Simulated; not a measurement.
# What HF and r²SCAN cost for CH2Cl2Si2

CH2Cl2Si2 (SMILES Cl[Si]#C[SiH2]Cl) has 7 atoms, and is taken here as neutral and with spin multiplicity 1. A run at the r²SCAN-D4/def2-SVP level (96 basis functions) took 3.6 s, on 1 thread of an Arm Neoverse V2. Every run below took under ten seconds.

Neighbour distances: Si–Cl 1.97 to 2.06 Å, Si–C 1.70 to 1.86 Å, Si–H 1.47 Å. Single points, computed with an electronic-structure code. Each run used 1 thread of an Arm Neoverse V2.
- r²SCAN-D4 (def2-SVP, 96 functions; no search from other starts): 3.6 s; energy −1538.01109 hartree, HOMO–LUMO gap 2.40 eV
- HF (STO-3G, 43 functions): 0.34 s; energy −1518.80915 hartree

No ratio is drawn from the two times, since the runs differ in settings.

The r²SCAN-D4/def2-SVP run was launched with `dft run input.yaml --threads 1 --pin off --max-ram 2610MiB --events-out events.jsonl --progress --plain --runs-dir runs`.

Each time is the wall time of a single run on a shared host, where other jobs can slow it. The times of the program are those of a development build of December 2026. Unless noted, its times include a search for a lower state from other starts. Results belong to these settings; their convergence is not shown here.
